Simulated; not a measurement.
# The cost of calculations on Si4O

Si4O has 5 atoms, and is taken here with a charge of −1 and with spin multiplicity 2. A run at the PBE0-D4/def2-TZVPD level (212 basis functions) took 5.5 s, on 4 threads of an Intel Xeon 6975P-C (Granite Rapids). Every run below took under ten seconds.

Neighbour distances: Si–Si 2.20 to 2.60 Å, Si–O 1.70 to 1.71 Å. Single points, run with an electronic-structure code. Settings: def2-TZVPD (212 functions); unrestricted; no search from other starts. Hardware for each run: 4 threads of an Intel Xeon 6975P-C (Granite Rapids).
- PBE-D4 (started from an earlier run): 2.0 s; energy −1232.65803 hartree
- r²SCAN-D4 (started from an earlier run): 4.5 s; energy −1233.15772 hartree
- PBE0-D4: 5.5 s; energy −1232.73881 hartree

No ratio to PBE-D4 is drawn for r²SCAN-D4 or PBE0-D4, because of different settings or a start from an earlier run. The highest filled level lies above zero in at least one run, where the extra charge is then held only by the finite basis.

The PBE0-D4 run was launched with `dft run in.yaml --threads 4 --pin off --events-out ev --progress --plain --max-ram 4787MiB`.

Each time is the wall time of a single run on a host shared with other jobs, which makes it rough. The program was a development build of December 2026, and later builds may differ in speed. Results belong to these settings; their convergence is not shown here.
